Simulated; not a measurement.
# Timings for InSnSiH2F: HF and r²SCAN

InSnSiH2F (SMILES [F][In+][Sn-]=[SiH2]) has 6 atoms, and is taken here as neutral and with spin multiplicity 1. A run at the r²SCAN-D4/def2-SVP level (94 basis functions) took 3.3 s, on 1 thread of an Intel Xeon Platinum 8259CL (Cascade Lake). Every run below took under ten seconds.

Neighbour distances: In–Sn 2.86 Å, Sn–Si 2.42 Å, In–F 2.03 Å, Si–H 1.47 Å. Single points, run with an electronic-structure code. Each one ran with 1 thread of an Intel Xeon Platinum 8259CL (Cascade Lake).

| Method | Basis | Energy (hartree) | HOMO–LUMO gap (eV) | Wall time | Notes |
| --- | --- | --- | --- | --- | --- |
| r²SCAN-D4 | def2-SVP (94 functions) | −794.89778 | 1.10 | 3.3 s | no search from other starts; core potential |
| HF | STO-3G (70 functions) | −12030.85775 | – | 4.2 s |  |

No cost ratio is given, since the runs differ in settings.

The r²SCAN-D4/def2-SVP run was launched with `dft run input.yaml --threads 1 --pin off --max-ram 2610MiB --events-out events.jsonl --progress --plain --runs-dir runs`.

Each time is the wall time of a single run on a shared host, where other jobs can slow it. The times of the program are those of a development build of December 2026. Unless noted, its times include a search for a lower state from other starts. The results hold for the settings shown, and need not be converged.
